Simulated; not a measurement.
How long does r²SCAN take for Ni16Ge16H?

The system is a supercell of composition Ni16Ge16H. A run at the r²SCAN level (33 atoms, 3×2×3 k mesh) finished in 14 s, on one NVIDIA H100 GPU and 2 threads of an AMD EPYC 7R13 (Zen 3). Every run below took under a minute.

Cell: 33 atoms, edges of 8.683 Å, angles of 103.2°, 132.7° and 95.4°, 13.31 Å³ per atom. Single points with forces, computed with an electronic-structure code. Settings: a 3×2×3 k mesh; no spin polarisation. Each run used one NVIDIA H100 GPU and 2 threads of an AMD EPYC 7R13 (Zen 3).

Method  Basis                         Gap (eV)  Largest force (eV/Å)  Wall time
LDA     PAW (an earlier set), 420 eV  none      0.175                 13 s
PBEsol  PAW (an earlier set), 420 eV  none      0.072                 12 s
r²SCAN  PAW (an earlier set), 500 eV  none      0.141                 14 s

No ratio to LDA is drawn for r²SCAN, since the runs differ in settings.

Each time is the wall time of a single run on a host shared with other jobs, which makes it rough. Other jobs may have used the GPU too. The times of the program are those of a development build of December 2026. The results hold for the settings shown, and need not be converged.
